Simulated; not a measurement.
# The cost of calculations on ZrN2H4I2

ZrN2H4I2 has 9 atoms, and is taken here with a charge of −1 and with spin multiplicity 2. A run at the r²SCANh-D3(BJ)-ATM/def2-SVPD level (176 basis functions) finished in 94 s, on 4 threads of an Arm Neoverse V1. Every run below took under five minutes.

Neighbour distances: Zr–I 2.73 Å, Zr–N 2.00 Å, N–H 1.01 Å. Single points with forces, run with an electronic-structure code. Settings: core potential. Hardware for each run: 4 threads of an Arm Neoverse V1.
- r²SCAN0-D4 (def2-mTZVP, 155 functions; unrestricted): 33 s; energy −754.57515 hartree
- r²SCANh-D3(BJ)-ATM (def2-SVPD, 176 functions; restricted open-shell): 94 s; energy −754.68812 hartree

No ratio is drawn from the two times, since the runs differ in settings.

The r²SCANh-D3(BJ)-ATM/def2-SVPD run was launched with `dft run in.yaml --threads 4 --pin off --events-out ev --progress --plain --max-ram 11315MiB`.

Each time is the wall time of a single run on a shared host, where other jobs can slow it. The times of the program are those of a development build of December 2026. Unless noted, its times include a search for a lower state from other starts. The results hold for the settings shown, and need not be converged.
